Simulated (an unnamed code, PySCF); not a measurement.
# The cost of calculations on C3H8GeOSi

C3H8GeOSi (SMILES CC#[C][GeH2][O][SiH3]) has 14 atoms, and is taken here as neutral and with spin multiplicity 1. A run at the CCSD(T)/def2-SVP level (146 basis functions) finished in 21 s in the unnamed code, on 4 threads of an Intel Xeon Platinum 8259CL (Cascade Lake).

Neighbour distances include: Ge–O 1.78 Å, Ge–C 1.90 Å, Si–O 1.66 Å, C–C 1.22 to 1.46 Å. Single points, run with the unnamed code. Each run used 4 threads of an Intel Xeon Platinum 8259CL (Cascade Lake).
- MP2 (def2-TZVPP, 326 functions; 18 frozen orbitals): 8.7 s; energy −2558.62224 hartree, correlation energy −1.08911 hartree
- CCSD(T) (def2-SVP, 146 functions; 18 frozen orbitals): 21 s; energy −2557.91839 hartree, correlation energy −0.98317 hartree

No cost ratio is given, since the runs differ in settings.

Another geometry was used too. Neighbour distances include: Ge–O 1.74 Å, Ge–C 1.89 Å, Si–O 1.62 Å, C–C 1.21 to 1.45 Å. TDDFT calculation with polarisability, computed with PySCF 2.14.0 (with in-house routines). Settings: def2-SVPD (209 functions); density fitting; PBE0 (6 singlets and 2 triplets). Result: lowest singlet excitation 5.84 eV, HOMO–LUMO gap 7.44 eV.

Neighbour distances include: Ge–O 1.74 Å, Ge–C 1.89 Å, Si–O 1.62 Å, C–C 1.21 to 1.45 Å. Single point, run with the unnamed code. Settings: def2-SVP (146 functions); no search from other starts. r²SCAN-D4 took 1.5 s on 4 threads of an Intel Xeon Platinum 8259CL (Cascade Lake). Result: energy −2560.19538 hartree.

The CCSD(T)/def2-SVP run was launched with `dft run input.yaml --threads 4 --pin off --max-ram 7830MiB --events-out events.jsonl --progress --plain --runs-dir runs`.

Times are wall-clock times, each measured once on a shared host, where other jobs can slow it. The unnamed code was a development build of December 2026, and later builds may differ in speed. Unless noted, its times include a search for a lower state from other starts. The results hold for the settings shown, and need not be converged.
